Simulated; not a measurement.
# How long does B2PLYP take for AlSiP?

AlSiP has 3 atoms, and is taken here as neutral and with spin multiplicity 3, which need not be its ground state. A run at the B2PLYP/def2-QZVPP level (210 basis functions) finished in 3.5 min, on 1 thread of an Arm Neoverse V2. Every run below took under ten minutes.

Neighbour distances: Al–P 2.14 Å, Al–Si 2.37 Å. Single points, computed with an electronic-structure code. Settings: def2-QZVPP (210 functions); unrestricted. Each run used 1 thread of an Arm Neoverse V2.

| Method | Energy (hartree) | Wall time | Notes |
| --- | --- | --- | --- |
| BLYP | −873.20974 | 85 s |  |
| PBE | −872.75699 | 75 s |  |
| B97M-V | −872.96452 | 4.3 min |  |
| r²SCAN | −873.10839 | 3.7 min |  |
| HF | −871.53020 | 1.9 min |  |
| B3LYP | −873.24485 | 1.7 min |  |
| PBE0 | −872.82135 | 74 s |  |
| ωB97M-V | −873.12114 | 5.2 min |  |
| B2PLYP | −872.82539 | 3.5 min | 15 frozen orbitals |

No ratio to PBE is drawn for the higher levels, because of searches for a lower state. ⟨S²⟩ of the unrestricted determinant reaches 2.92, against 2.00 for a pure spin state.

The B2PLYP run was launched with `dft run in.yaml --threads 1 --pin off --events-out ev --progress --plain --max-ram 2393MiB`.

Each time is the wall time of a single run on a host shared with other jobs, which makes it rough. The program was a development build of December 2026, and later builds may differ in speed. Unless noted, its times include a search for a lower state from other starts. Results belong to these settings; their convergence is not shown here.
